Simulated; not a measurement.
Timings for SnH3Br: PBE, CCSD(T) and more

SnH3Br has 5 atoms, and is taken here with a charge of +1 and with spin multiplicity 2. A run at the CCSD(T)/def2-TZVPP level (140 basis functions) finished in 4.2 min, on 4 threads of an Intel Xeon at 2.5 GHz, building on an earlier run.

Neighbour distances: Sn–Br 2.49 Å, Sn–H 1.70 Å. Single points, computed with an electronic-structure code. Settings: unrestricted; core potential. Each one ran with 4 threads of an Intel Xeon at 2.5 GHz.

Method     Basis                       Energy (hartree)  Correlation energy (hartree)  Wall time  Notes
PBE-D4     def2-TZVP (116 functions)   −2789.51068       –                             18 s       no search from other starts; started from an earlier run
r²SCAN-D4  def2-TZVP (116 functions)   −2789.96517       –                             27 s       no search from other starts; started from an earlier run
PBE0-D4    def2-TZVP (116 functions)   −2789.60594       –                             3.3 min
CCSD(T)    def2-TZVPP (140 functions)  −2787.80105       −0.61012                      4.2 min    13 frozen orbitals; no search from other starts; started from an earlier run

No ratio to PBE-D4/def2-TZVP is drawn for r²SCAN-D4/def2-TZVP, PBE0-D4/def2-TZVP or CCSD(T)/def2-TZVPP, because of different settings or a start from an earlier run.

The CCSD(T)/def2-TZVPP run was launched with:
    dft run in.yaml --threads 4 --pin off --events-out ev --progress --plain --max-ram 3916MiB

Times are wall-clock times, each measured once on a shared host, where other jobs can slow it. The program was a development build of December 2026, and later builds may differ in speed. Unless noted, its times include a search for a lower state from other starts. Results belong to these settings; their convergence is not shown here.
